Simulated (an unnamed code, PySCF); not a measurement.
# The cost of calculations on C5H5

C5H5 (SMILES [CH]1C=CC=C1) has 10 atoms, and is taken here as neutral and with spin multiplicity 2. A run at the CCSD(T)/def2-TZVPP level (225 basis functions) took 4.5 s in the unnamed code, on one NVIDIA H100 GPU and 2 threads of an AMD EPYC 7R13 (Zen 3).

Neighbour distances: C–C 1.36 to 1.47 Å, C–H 1.08 Å. Single points, computed with the unnamed code. Settings: unrestricted.

| Method | Basis | Energy (hartree) | Correlation energy (hartree) | Dipole (D) | Wall time | Hardware | Notes |
| --- | --- | --- | --- | --- | --- | --- | --- |
| BLYP-D4 | def2-TZVPP (225 functions) | −193.46345 | – | – | 11 s | 2 threads, AMD EPYC 7R13 (Zen 3) |  |
| revPBE-D4 | def2-TZVPP (225 functions) | −193.50789 | – | – | 9.5 s | 2 threads, AMD EPYC 7R13 (Zen 3) |  |
| B97M-V | def2-TZVPP (225 functions) | −193.54388 | – | – | 26 s | 2 threads, AMD EPYC 7R13 (Zen 3) |  |
| r²SCAN-D4 | def2-TZVPP (225 functions) | −193.41991 | – | 0.02 | 19 s | 2 threads, AMD EPYC 7R13 (Zen 3) | also forces |
| HSE06-D4 | def2-TZVPP (225 functions) | −193.29165 | – | – | 13 s | 2 threads, AMD EPYC 7R13 (Zen 3) |  |
| PBE0-D4 | def2-TZVPP (225 functions) | −193.30353 | – | – | 13 s | 2 threads, AMD EPYC 7R13 (Zen 3) |  |
| r²SCANh-D4 | def2-TZVPP (225 functions) | −193.41211 | – | – | 16 s | 2 threads, AMD EPYC 7R13 (Zen 3) |  |
| PBE-QIDH | def2-TZVPP (225 functions) | −193.25991 | – | – | 23 s | 2 threads, AMD EPYC 7R13 (Zen 3) | 5 frozen orbitals |
| MP2 | cc-pV(Q+d)Z (425 functions) | −193.06956 | −0.79914 | – | 13 s | 1 × NVIDIA H100 + 2 threads, AMD EPYC 7R13 (Zen 3) | 5 frozen orbitals |
| RPA@PBE | def2-TZVPP (225 functions) | −193.46715 | −1.25334 | – | 20 s | 2 threads, AMD EPYC 7R13 (Zen 3) | 5 frozen orbitals |
| CCSD(T) | def2-TZVPP (225 functions) | −193.09631 | −0.83216 | – | 4.5 s | 1 × NVIDIA H100 + 2 threads, AMD EPYC 7R13 (Zen 3) | 5 frozen orbitals |

No ratio to BLYP-D4/def2-TZVPP is drawn for the higher levels, because of different hardware or settings or searches for a lower state. ⟨S²⟩ of the unrestricted determinant reaches 0.97, against 0.75 for a pure spin state.

Another geometry was used too. Neighbour distances: C–C 1.37 to 1.48 Å, C–H 1.09 Å. Single points, computed with PySCF 2.14.0 (with in-house routines). Settings: def2-TZVP (185 functions); unrestricted; density fitting. Each run used 1 thread of an Arm Neoverse N1.

| Method | Energy (hartree) | Dipole (D) |
| --- | --- | --- |
| r²SCAN-D3(BJ) | −193.41784 | 0.01 |
| HF | −192.26112 | 0.18 |
| M06-2X | −193.43999 | 0.14 |

⟨S²⟩ of the unrestricted determinant reaches 0.99, against 0.75 for a pure spin state.

The CCSD(T)/def2-TZVPP run was launched with `dft run in.yaml --threads 2 --pin off --events-out ev --progress --plain --max-ram 22528MiB --backend cuda --devices 0, --max-vram 18GiB`.

Times are wall-clock times, each measured once on a shared host, where other jobs can slow it. Other jobs may have used the GPU too. The unnamed code was a development build of December 2026, and later builds may differ in speed. Unless noted, its times include a search for a lower state from other starts. The results hold for the settings shown, and need not be converged.
